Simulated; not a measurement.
# How long does HSE06 take for CaSi17N24H?

The system is a supercell of composition CaSi17N24H with a charge of +1 per cell. A run at the HSE06 level (43 atoms, 1×1×1 shifted k mesh) needed 57 s, on 8 threads of an Intel Xeon Platinum 8488C (Sapphire Rapids), building on an earlier run. Every run below took under a minute.

Cell: 43 atoms, edges of 7.663, 7.663 and 8.778 Å, angles of 90°, 90° and 120°, 10.38 Å³ per atom. Single points with forces, run with an electronic-structure code. Settings: a 1×1×1 shifted k mesh; spin-polarised; total moment held. Hardware for each run: 8 threads of an Intel Xeon Platinum 8488C (Sapphire Rapids).
- PBE (plane waves to 420 eV with PAW (an earlier set); started from an earlier run): 1.9 s; gap 0.28 eV, largest force 0.017 eV/Å, net moment 2.00 μB
- r²SCAN (plane waves to 500 eV with PAW (an earlier set)): 10 s; gap 0.35 eV, largest force 0.327 eV/Å, net moment 2.00 μB
- HSE06 (plane waves to 420 eV with PAW (an earlier set); started from an earlier run; also populations, field gradients and analysis of states): 57 s; gap 0.85 eV, largest force 0.596 eV/Å, net moment 2.00 μB

No ratio to PBE is drawn for r²SCAN or HSE06, since the runs differ in settings. The gap is 0.57 eV wider with HSE06 than with PBE. At one k point in this cell, the results of HSE06 may be off.

The HSE06 run was launched with `dft run input.yaml --threads 8 --pin off --max-ram 18841MiB --backend cpu --events-out ev --progress --plain --runs-dir out`.

Times are wall-clock times, each measured once on a shared host, where other jobs can slow it. The program was a development build of December 2026, and later builds may differ in speed. With spin, its times can include a search for a lower state. Gaps lie between the cell's highest filled and lowest empty level on the k mesh. The 1×1×1 mesh is coarse, and a denser one would cost more. The results hold for the settings shown, and need not be converged.
